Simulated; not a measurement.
# K2GeTe3: results and run times by method

The system is a crystal of composition K2GeTe3. A relaxation of cell and atoms at the r²SCAN+rVV10 level (6 atoms, 4×6×4 k mesh) took 9.9 min, on 2 threads of an Arm Neoverse V1.

Starting cell: 6 atoms, space group Pm, edges of 5.331, 4.735 and 8.493 Å, angles of 90°, 91.9° and 90°, 35.71 Å³ per atom. Relaxation of cell and atoms, computed with an electronic-structure code. Settings: plane waves to 500 eV with PAW; a 4×6×4 k mesh; no spin polarisation. r²SCAN+rVV10 took 9.9 min on 2 threads of an Arm Neoverse V1. Result: relaxed volume 35.56 Å³/atom, no gap.

Starting cell: 6 atoms, space group P1, edges of 5.329, 4.710 and 8.483 Å, angles of 90.2°, 93.4° and 90.6°, 35.42 Å³ per atom. Relaxation of cell and atoms, computed with an electronic-structure code. Further output: fields on a grid. Settings: plane waves to 420 eV with PAW; a 4×4×2 k mesh; no spin polarisation. PBEsol took 41 s on 2 threads of an Arm Neoverse V1. Result: relaxed volume 35.77 Å³/atom, no gap.

The r²SCAN+rVV10 run was launched with `dft run input.yaml --threads 2 --pin off --max-ram 2211MiB --backend cpu --events-out ev --progress --plain --runs-dir out`.

Each time is the wall time of a single run on a host shared with other jobs, which makes it rough. The program was a development build of December 2026, and later builds may differ in speed. The results hold for the settings shown, and need not be converged.
